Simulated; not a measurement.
# Timings for CH4GaInSi: HF and r²SCAN

CH4GaInSi has 8 atoms, and is taken here as neutral and with spin multiplicity 1. A run at the r²SCAN-D4/def2-SVP level (110 basis functions) took 1.7 s, on 2 threads of an Intel Xeon Platinum 8375C (Ice Lake).

Neighbour distances include: In–Ga 3.09 Å, In–C 2.40 Å, Ga–Si 2.66 Å, Si–C 1.86 Å. No bond of normal length joins CH3GaInSi and H, which come within 1.94 Å. Single points, run with an electronic-structure code. Hardware for each run: 2 threads of an Intel Xeon Platinum 8375C (Ice Lake).
- r²SCAN-D4 (def2-SVP, 110 functions; no search from other starts; core potential): 1.7 s; energy −2444.58225 hartree, HOMO–LUMO gap 2.30 eV
- HF (STO-3G, 63 functions): 5.1 s; energy −7908.89546 hartree

No ratio is drawn from the two times, since the runs differ in settings.

The r²SCAN-D4/def2-SVP run was launched with `dft run input.yaml --threads 2 --pin off --max-ram 4350MiB --events-out events.jsonl --progress --plain --runs-dir runs`.

Each time is the wall time of a single run on a host shared with other jobs, which makes it rough. The times of the program are those of a development build of December 2026. Unless noted, its times include a search for a lower state from other starts. The results hold for the settings shown, and need not be converged.
